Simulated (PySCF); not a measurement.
The cost of calculations on SiHBrF3

SiHBrF3 has 6 atoms, and is taken here as neutral and with spin multiplicity 2. A run at the CCSD(T)/def2-SVP level (97 basis functions) took 2.3 min in PySCF, on 2 threads of an Arm Neoverse V2. Every run below took under ten minutes.

Neighbour distances: Si–F 1.58 Å, Br–H 1.43 Å. No bond of normal length joins SiF3 and HBr, which come within 2.84 Å. The geometry comes from a search for a transition state. Single points, computed with PySCF 2.14.0. Settings: unrestricted; density fitting. Each one ran with 2 threads of an Arm Neoverse V2.

Method     Basis                       Energy (hartree)  Correlation energy (hartree)  Dipole (D)  Wall time  Notes
PBE-D4     def2-TZVPP (197 functions)  −3163.25688       –                             0.90        20 s
SVWN5      def2-TZVPP (197 functions)  −3157.48075       –                             0.95        14 s
r²SCAN-D4  def2-TZVPP (197 functions)  −3163.91612       –                             0.98        46 s
B3LYP-D4   def2-TZVPP (197 functions)  −3164.12849       –                             1.05        26 s
PBE0-D4    def2-TZVPP (197 functions)  −3163.36987       –                             1.03        5.1 min
ωB97M-V    def2-TZVPP (197 functions)  −3163.83669       –                             1.07        76 s
B2PLYP     def2-TZVPP (197 functions)  −3163.38425       –                             –           4.4 min    22 frozen orbitals
MP2        def2-TZVPP (197 functions)  −3161.57661       −1.01505                      –           1.9 min    22 frozen orbitals
CCSD(T)    def2-SVP (97 functions)     −3160.52515       −0.79567                      –           2.3 min    22 frozen orbitals

On like hardware and at like settings, ωB97M-V/def2-TZVPP took about 3.8 times as long as PBE-D4/def2-TZVPP, B2PLYP/def2-TZVPP about 13 times and MP2/def2-TZVPP about 5.7 times. No ratio to PBE-D4/def2-TZVPP is drawn for CCSD(T)/def2-SVP, since the runs differ in settings.

The CCSD(T)/def2-SVP run was launched with:
    python input.py

Each time is the wall time of a single run on a host shared with other jobs, which makes it rough. The results hold for the settings shown, and need not be converged.
